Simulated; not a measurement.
The cost of calculations on Cu3Br6

Cu3Br6 has 9 atoms, and is taken here with a charge of −1 and with spin multiplicity 1. A run at the PBE0-D4/def2-SVP level (285 basis functions) needed 28 s, on 4 threads of an Arm Neoverse V2.

Neighbour distances: Br–Br 2.78 Å, Cu–Br 2.34 to 2.54 Å, Cu–Cu 2.59 to 2.93 Å. Single points, computed with an electronic-structure code. Each run used 4 threads of an Arm Neoverse V2.

Method           Basis                       Energy (hartree)  HOMO–LUMO gap (eV)  Wall time  Notes
PBE-D4           def2-SVP (285 functions)    −20361.35452      0.13                11 s       no search from other starts; started from an earlier run
RPBE-D3(BJ)-ATM  def2-TZVPD (486 functions)  −20366.10019      –                   88 s
PBE0-D4          def2-SVP (285 functions)    −20361.88254      1.51                28 s       no search from other starts

No ratio to PBE-D4/def2-SVP is drawn for PBE0-D4/def2-SVP, since the runs differ in settings.

The PBE0-D4/def2-SVP run was launched with:
    dft run in.yaml --threads 4 --pin off --events-out ev --progress --plain --max-ram 6963MiB

Each time is the wall time of a single run on a host shared with other jobs, which makes it rough. The times of the program are those of a development build of December 2026. Unless noted, its times include a search for a lower state from other starts. The results hold for the settings shown, and need not be converged.
